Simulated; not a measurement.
# The cost of calculations on AlSiHS

AlSiHS has 4 atoms, and is taken here as neutral and with spin multiplicity 3, which need not be its ground state. A run at the CCSDT(Q)/cc-pVDZ level (59 basis functions) took 2.7 min, on 1 thread of an Arm Neoverse V1.

Neighbour distances: Al–S 2.20 Å, Al–Si 2.35 Å, S–H 1.35 Å. Single points, computed with an electronic-structure code. Settings: cc-pVDZ (59 functions); unrestricted. Each one ran with 1 thread of an Arm Neoverse V1.

| Method | Energy (hartree) | Correlation energy (hartree) | Wall time | Notes |
| --- | --- | --- | --- | --- |
| PBE | −930.22232 | – | 2.4 s |  |
| r²SCAN | −930.59403 | – | 6.5 s |  |
| HF | −928.94411 | – | 1.0 s |  |
| B3LYP | −930.72720 | – | 3.3 s |  |
| HSE06 | −930.28423 | – | 3.8 s |  |
| ωB97M-V | −930.61566 | – | 18 s |  |
| B2PLYP | −930.28689 | – | 3.8 s | 15 frozen orbitals |
| RPA@PBE | −929.37377 | −0.45492 | 2.7 s | 15 frozen orbitals |
| CCSD(T) | −929.23862 | −0.29451 | 5.5 s | 15 frozen orbitals |
| CCSDT(Q) | −929.24150 | −0.29738 | 2.7 min | 15 frozen orbitals |

No ratio to PBE is drawn for the higher levels, because of searches for a lower state. CCSDT(Q) lies 2.88 millihartree below CCSD(T).

Another geometry was used too. Neighbour distances: Al–S 2.21 Å, Al–Si 2.39 Å, S–H 1.33 Å. The geometry need not be a minimum. Single points, run with an electronic-structure code. Each one ran with 1 thread of an Arm Neoverse V1.

| Method | Basis | Energy (hartree) | Correlation energy (hartree) | Wall time | Notes |
| --- | --- | --- | --- | --- | --- |
| PBE | cc-pVDZ (59 functions) | −930.22207 | – | 2.2 s | unrestricted |
| MP2 | 6-31G (41 functions) | −928.94022 | −0.12193 | 1.4 s | no frozen orbitals; restricted open-shell; also forces |

No ratio is drawn from the two times, since the runs differ in settings.

The CCSDT(Q)/cc-pVDZ run was launched with `dft run in.yaml --threads 1 --pin off --events-out ev --progress --plain --max-ram 2393MiB`.

Each time is the wall time of a single run on a host shared with other jobs, which makes it rough. The program was a development build of December 2026, and later builds may differ in speed. Unless noted, its times include a search for a lower state from other starts. The results hold for the settings shown, and need not be converged.
